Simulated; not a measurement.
# The cost of calculations on C2H2F

C2H2F (SMILES [CH][CH].[F]) has 5 atoms, and is taken here as neutral and with spin multiplicity 2. A run at the r²SCAN-D4/def2-SVP level (52 basis functions) needed 3.9 s, on 1 thread of an AMD EPYC 7R43 (Zen 3). Every run below took under ten seconds.

Neighbour distances: C–C 1.20 Å, C–H 1.05 to 1.07 Å. No bond of normal length joins C2H2 and F, which come within 1.71 Å. Single points, computed with an electronic-structure code. Settings: unrestricted. Each one ran with 1 thread of an AMD EPYC 7R43 (Zen 3).

| Method | Basis | Energy (hartree) | Wall time | Notes |
| --- | --- | --- | --- | --- |
| r²SCAN-D4 | def2-SVP (52 functions) | −176.81789 | 3.9 s | no search from other starts |
| HF | STO-3G (17 functions) | −173.83733 | 0.59 s |  |

No cost ratio is given, since the runs differ in settings.

The r²SCAN-D4/def2-SVP run was launched with `dft run input.yaml --threads 1 --pin off --max-ram 2610MiB --events-out events.jsonl --progress --plain --runs-dir runs`.

Each time is the wall time of a single run on a shared host, where other jobs can slow it. The program was a development build of December 2026, and later builds may differ in speed. Unless noted, its times include a search for a lower state from other starts. Results belong to these settings; their convergence is not shown here.
